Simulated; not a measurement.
# Timings for KZnCl3: PBEsol and r²SCAN

The system is a crystal of composition KZnCl3. A relaxation of cell and atoms at the r²SCAN+rVV10 level (10 atoms, 4×4×4 k mesh) needed 99 s, on 4 threads of an Arm Neoverse V1. Every run below took under five minutes.

Starting cell: 10 atoms, space group R-3, edges of 7.771 Å, angles of 50°, 25.38 Å³ per atom. Relaxation of cell and atoms, computed with an electronic-structure code. Settings: plane waves to 500 eV with PAW; a 4×4×4 k mesh; no spin polarisation. r²SCAN+rVV10 took 99 s on 4 threads of an Arm Neoverse V1. Result: relaxed volume 25.32 Å³/atom, gap 4.87 eV.

Starting cell: 10 atoms, space group R-3, edges of 7.751 Å, angles of 53°, 27.55 Å³ per atom. Relaxation of cell and atoms, computed with an electronic-structure code. Further output: fields on a grid. Settings: plane waves to 420 eV with PAW; a 4×4×4 k mesh; no spin polarisation. PBEsol took 36 s on 4 threads of an Arm Neoverse V1. Result: relaxed volume 25.38 Å³/atom, gap 4.11 eV.

The r²SCAN+rVV10 run was launched with `dft run input.yaml --threads 4 --pin off --max-ram 4608MiB --backend cpu --events-out ev --progress --plain --runs-dir out`.

Times are wall-clock times, each measured once on a host shared with other jobs, which makes it rough. The program was a development build of December 2026, and later builds may differ in speed. Gaps are read on the k mesh, which can miss the band edges. The results hold for the settings shown, and need not be converged.
